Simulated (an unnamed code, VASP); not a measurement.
# The cost of calculations on CaGa2Al2

The system is a crystal of composition CaGa2Al2. A run at the HSE06 level (5 atoms, 3×3×3 k mesh) needed 17 min in VASP, with 1 MPI rank on an AMD EPYC 7R13 (Zen 3).

Starting cell: 5 atoms, space group I4/mmm, edges of 4.255, 4.255 and 6.249 Å, angles of 70.1°, 70.1° and 90°, 19.83 Å³ per atom. Relaxation of cell and atoms, run with the unnamed code. Settings: plane waves to 500 eV with PAW; a 5×5×5 k mesh; no spin polarisation; r²SCAN. Result: relaxed volume 19.76 Å³/atom, no gap.

Another cell: 5 atoms, space group I4/mmm, edges of 4.330, 4.330 and 6.360 Å, angles of 70.1°, 70.1° and 90°, 20.91 Å³ per atom. Single point with forces and stress, computed with VASP 6.6.1. Settings: plane waves to 400 eV with PAW (Al, Ca_sv, Ga_d); a 3×3×3 k mesh; no spin polarisation. HSE06 took 17 min with 1 MPI rank on an AMD EPYC 7R13 (Zen 3). Result: no gap, pressure −2.3 GPa, largest force 0.040 eV/Å.

The time of HSE06 includes a first step with PBE, which took 13 s. A busy host probably lengthened the run of HSE06.

Each step of the HSE06 run was launched with `mpirun -np 1 vasp_std > vasp.out`.

Times are wall-clock times, each measured once on a host shared with other jobs, which makes it rough. The unnamed code was a development build of December 2026. The 3×3×3 mesh is coarse, and a denser one would cost more. Results belong to these settings; their convergence is not shown here.
